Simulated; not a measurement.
Timings for P2Se: PBE, CCSD(T) and more

P2Se has 3 atoms, and is taken here with a charge of −1 and with spin multiplicity 2. A run at the CCSD(T)/def2-TZVPPD level (153 basis functions) needed 23 s, on 4 threads of an Arm Neoverse V2, building on an earlier run. Every run below took under a minute.

Neighbour distances: P–Se 2.19 Å, P–P 2.01 Å. Single points, computed with an electronic-structure code. Settings: unrestricted; no search from other starts. Each one ran with 4 threads of an Arm Neoverse V2.

Method      Basis                        Energy (hartree)  Correlation energy (hartree)  Wall time  Notes
LDA         def2-TZVPD (143 functions)   −3078.42709       –                             1.0 s      started from an earlier run
PBE-D4      def2-TZVPD (143 functions)   −3083.68813       –                             2.0 s      started from an earlier run
B97M-V      def2-TZVPD (143 functions)   −3083.73147       –                             7.0 s      started from an earlier run
r²SCAN-D4   def2-TZVPD (143 functions)   −3084.28932       –                             5.5 s      started from an earlier run; also forces
HF          6-31G (53 functions)         −3080.90465       –                             0.40 s
PBE0-D4     def2-TZVPD (143 functions)   −3083.80891       –                             3.1 s      started from an earlier run
r²SCAN0-D4  def2-TZVPD (143 functions)   −3084.26637       –                             7.5 s      started from an earlier run
ωB97X-V     def2-TZVPD (143 functions)   −3083.99889       –                             16 s       started from an earlier run
B2PLYP      def2-TZVPD (143 functions)   −3083.72125       –                             5.5 s      19 frozen orbitals; started from an earlier run
MP2         def2-TZVPD (143 functions)   −3081.91727       −0.52470                      2.1 s      19 frozen orbitals; started from an earlier run
RPA@PBE     def2-TZVPD (143 functions)   −3082.21139       −0.87845                      2.7 s      19 frozen orbitals; started from an earlier run
CCSD(T)     def2-TZVPPD (153 functions)  −3081.98945       −0.59674                      23 s       19 frozen orbitals; started from an earlier run

No ratio to PBE-D4/def2-TZVPD is drawn for the higher levels, because of different settings or a start from an earlier run. ⟨S²⟩ of the unrestricted determinant reaches 1.23, against 0.75 for a pure spin state. The T1 diagnostic reaches 0.045, so coupled cluster is less dependable here than usual.

The CCSD(T)/def2-TZVPPD run was launched with:
    dft run in.yaml --threads 4 --pin off --events-out ev --progress --plain --max-ram 3916MiB

Times are wall-clock times, each measured once on a host shared with other jobs, which makes it rough. The times of the program are those of a development build of December 2026. Results belong to these settings; their convergence is not shown here.
